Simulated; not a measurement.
# Ta3C2: results and run times by method

The system is a crystal of composition Ta3C2. A relaxation of cell and atoms at the r²SCAN level (5 atoms, 6×6×6 k mesh) needed 47 s, on 1 thread of an Arm Neoverse V2. Every run below took under a minute.

Starting cell: 5 atoms, space group R-3m, edges of 7.594 Å, angles of 24.2°, 12.90 Å³ per atom. Relaxations of cell and atoms, run with an electronic-structure code. Settings: a 6×6×6 k mesh; no spin polarisation.
- PBE (plane waves to 420 eV with PAW): 14 s on 1 thread of an Intel Xeon 6975P-C (Granite Rapids); relaxed volume 12.87 Å³/atom, no gap
- r²SCAN (plane waves to 500 eV with PAW): 47 s on 1 thread of an Arm Neoverse V2; relaxed volume 12.73 Å³/atom, no gap

No cost ratio is given, since the runs differ in hardware and settings.

The r²SCAN run was launched with `dft run input.yaml --threads 1 --pin off --max-ram 3072MiB --backend cpu --events-out ev --progress --plain --runs-dir out`.

Each time is the wall time of a single run on a shared host, where other jobs can slow it. The times of the program are those of a development build of December 2026. The results hold for the settings shown, and need not be converged.
